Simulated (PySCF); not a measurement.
# How long does PBE0 take for KSiCl4?

KSiCl4 has 6 atoms, and is taken here with a charge of +1 and with spin multiplicity 1. A run at the PBE0-D3(BJ)/def2-TZVP level (218 basis functions) took 8.2 s in PySCF, on 1 thread of an Arm Neoverse V2.

Neighbour distances: K–Cl 3.22 to 3.24 Å, Si–Cl 2.01 to 2.07 Å. Single points, run with PySCF 2.14.0 (with in-house routines). Settings: def2-TZVP (218 functions); density fitting. Hardware for each run: 1 thread of an Arm Neoverse V2.
- r²SCAN-D3(BJ): 23 s; energy −2730.16335 hartree, HOMO–LUMO gap 6.78 eV
- PBE0-D3(BJ): 8.2 s; energy −2729.45209 hartree, HOMO–LUMO gap 8.06 eV
- ωB97X-D3(BJ): 11 s; energy −2730.38849 hartree, HOMO–LUMO gap 11.87 eV

No ratio to r²SCAN-D3(BJ) is drawn for PBE0-D3(BJ) or ωB97X-D3(BJ), since the runs differ in settings.

Times are wall-clock times, each measured once on a shared host, where other jobs can slow it. The results hold for the settings shown, and need not be converged.
